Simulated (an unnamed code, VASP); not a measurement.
The cost of calculations on CdH2O2

The system is a crystal of composition CdH2O2. A relaxation of cell and atoms at the r²SCAN+rVV10 level (10 atoms, 6×6×6 k mesh) finished in 57 s in the unnamed code, on 4 threads of an Arm Neoverse V1.

Starting cell: 10 atoms, space group I4/mcm, edges of 4.923 Å, angles of 112.4°, 112.4° and 103.7°, 9.11 Å³ per atom. Relaxation of cell and atoms, computed with the unnamed code. Settings: plane waves to 500 eV with PAW; a 6×6×6 k mesh; no spin polarisation. r²SCAN+rVV10 took 57 s on 4 threads of an Arm Neoverse V1. Result: relaxed volume 9.16 Å³/atom, gap 1.34 eV.

The cell is the same as at the start above. Single point with forces and stress, run with VASP 6.6.1. Settings: plane waves to 600 eV with PAW (Cd, H, O); a 6×6×6 k mesh; no spin polarisation; PBEsol. Result: gap 0.62 eV, pressure 0.6 GPa, largest force 0.142 eV/Å.

The r²SCAN+rVV10 run was launched with:
    dft run input.yaml --threads 4 --pin off --max-ram 4608MiB --backend cpu --events-out ev --progress --plain --runs-dir out

Each time is the wall time of a single run on a shared host, where other jobs can slow it. The times of the unnamed code are those of a development build of December 2026. Gaps are read on the k mesh, which can miss the band edges. The results hold for the settings shown, and need not be converged.
